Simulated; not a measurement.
# C4H6FN2: results and run times by method

C4H6FN2 (SMILES Cn1c[nH+]cc1F) has 13 atoms, and is taken here with a charge of +1 and with spin multiplicity 1. A run at the r²SCAN-D4/def2-SVP level (128 basis functions) needed 2.6 s, on 2 threads of an Intel Xeon at 2.7 GHz. Every run below took under ten seconds.

Neighbour distances include: C–F 1.30 Å, C–N 1.33 to 1.44 Å, C–C 1.36 Å, N–H 1.01 Å. Single points, run with an electronic-structure code. Each one ran with 2 threads of an Intel Xeon at 2.7 GHz.
- r²SCAN-D4 (def2-SVP, 128 functions; no search from other starts): 2.6 s; energy −364.67074 hartree
- HF (STO-3G, 41 functions): 0.45 s; energy −358.46946 hartree

No ratio is drawn from the two times, since the runs differ in settings.

The r²SCAN-D4/def2-SVP run was launched with `dft run input.yaml --threads 2 --pin off --max-ram 4350MiB --events-out events.jsonl --progress --plain --runs-dir runs`.

Each time is the wall time of a single run on a host shared with other jobs, which makes it rough. The program was a development build of December 2026, and later builds may differ in speed. Unless noted, its times include a search for a lower state from other starts. Results belong to these settings; their convergence is not shown here.
